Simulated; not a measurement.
# Timings for BSi2H4F2: HF and r²SCAN

BSi2H4F2 (SMILES [BH3-][Si+](F)[SiH+]F) has 9 atoms, and is taken here with a charge of +1 and with spin multiplicity 1. A run at the r²SCAN-D4/def2-SVP level (98 basis functions) took 6.3 s, on 1 thread of an AMD EPYC (Zen 3). Every run below took under ten seconds.

Neighbour distances include: Si–Si 2.36 Å, Si–F 1.59 to 1.61 Å, B–Si 1.93 Å, Si–H 1.47 Å. Single points, run with an electronic-structure code. Hardware for each run: 1 thread of an AMD EPYC (Zen 3).
- r²SCAN-D4 (def2-SVP, 98 functions; no search from other starts): 6.3 s; energy −805.09526 hartree, HOMO–LUMO gap 1.99 eV
- HF (STO-3G, 37 functions): 0.76 s; energy −793.72157 hartree

No ratio is drawn from the two times, since the runs differ in settings.

The r²SCAN-D4/def2-SVP run was launched with `dft run input.yaml --threads 1 --pin off --max-ram 2610MiB --events-out events.jsonl --progress --plain --runs-dir runs`.

Each time is the wall time of a single run on a shared host, where other jobs can slow it. The times of the program are those of a development build of December 2026. Unless noted, its times include a search for a lower state from other starts. The results hold for the settings shown, and need not be converged.
